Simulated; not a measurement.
# How long does PBE0 take for C6H11ClO2?

C6H11ClO2 (SMILES CCC(CCl)CC(=O)O) has 20 atoms, and is taken here as neutral and with spin multiplicity 1. A run at the PBE0-D4/def2-TZVP level (351 basis functions) took 8.1 s, on 4 threads of an Intel Xeon Platinum 8488C (Sapphire Rapids). Every run below took under ten seconds.

Neighbour distances include: C–Cl 1.78 Å, C–O 1.20 to 1.34 Å, C–C 1.51 to 1.54 Å, O–H 0.97 Å. Single points, computed with an electronic-structure code. Each run used 4 threads of an Intel Xeon Platinum 8488C (Sapphire Rapids).

| Method | Basis | Energy (hartree) | Wall time | Notes |
| --- | --- | --- | --- | --- |
| r²SCAN-D4 | def2-SVP (185 functions) | −845.26574 | 1.7 s | no search from other starts |
| HF | STO-3G (60 functions) | −833.11920 | 0.32 s |  |

No ratio is drawn from the two times, since the runs differ in settings.

Another geometry was used too. Neighbour distances include: C–Cl 1.82 Å, C–O 1.21 to 1.35 Å, C–C 1.51 to 1.55 Å, O–H 0.97 Å. Single point, run with an electronic-structure code. Settings: def2-TZVP (351 functions). PBE0-D4 took 8.1 s on 4 threads of an Intel Xeon Platinum 8488C (Sapphire Rapids). Result: energy −845.52332 hartree.

The PBE0-D4/def2-TZVP run was launched with `dft run input.yaml --threads 4 --pin off --max-ram 8700MiB --events-out events.jsonl --progress --plain --runs-dir runs`.

Each time is the wall time of a single run on a shared host, where other jobs can slow it. The program was a development build of December 2026, and later builds may differ in speed. Unless noted, its times include a search for a lower state from other starts. Results belong to these settings; their convergence is not shown here.
